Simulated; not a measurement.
# What r²SCAN and CCSD(T) cost for Si3H6F2

Si3H6F2 (SMILES F[SiH2][SiH](F)[SiH3]) has 11 atoms, and is taken here as neutral and with spin multiplicity 1. A run at the CCSD(T)/def2-SVP level (112 basis functions) took 18 s, on 2 threads of an Intel Xeon at 2.5 GHz (Skylake/Cascade Lake). Every run below took under a minute.

Neighbour distances: Si–Si 2.36 Å, Si–F 1.64 Å, Si–H 1.49 Å. Single points, computed with an electronic-structure code. Each run used 2 threads of an Intel Xeon at 2.5 GHz (Skylake/Cascade Lake).

| Method | Basis | Energy (hartree) | Correlation energy (hartree) | Wall time | Notes |
| --- | --- | --- | --- | --- | --- |
| MP2 | def2-TZVPP (272 functions) | −1070.27410 | −0.86662 | 20 s | 17 frozen orbitals |
| CCSD(T) | def2-SVP (112 functions) | −1069.56560 | −0.73589 | 18 s | 17 frozen orbitals |

No ratio is drawn from the two times, since the runs differ in settings.

Another geometry was used too. Neighbour distances: Si–Si 2.31 to 2.32 Å, Si–F 1.62 to 1.63 Å, Si–H 1.46 to 1.47 Å. Single point, run with an electronic-structure code. Settings: def2-SVP (112 functions); no search from other starts. r²SCAN-D4 took 6.0 s on 2 threads of an Intel Xeon at 2.5 GHz (Skylake/Cascade Lake). Result: energy −1071.25615 hartree, HOMO–LUMO gap 5.56 eV.

The CCSD(T)/def2-SVP run was launched with `dft run input.yaml --threads 2 --pin off --max-ram 5220MiB --events-out events.jsonl --progress --plain --runs-dir runs`.

Times are wall-clock times, each measured once on a host shared with other jobs, which makes it rough. The program was a development build of December 2026, and later builds may differ in speed. Unless noted, its times include a search for a lower state from other starts. Results belong to these settings; their convergence is not shown here.
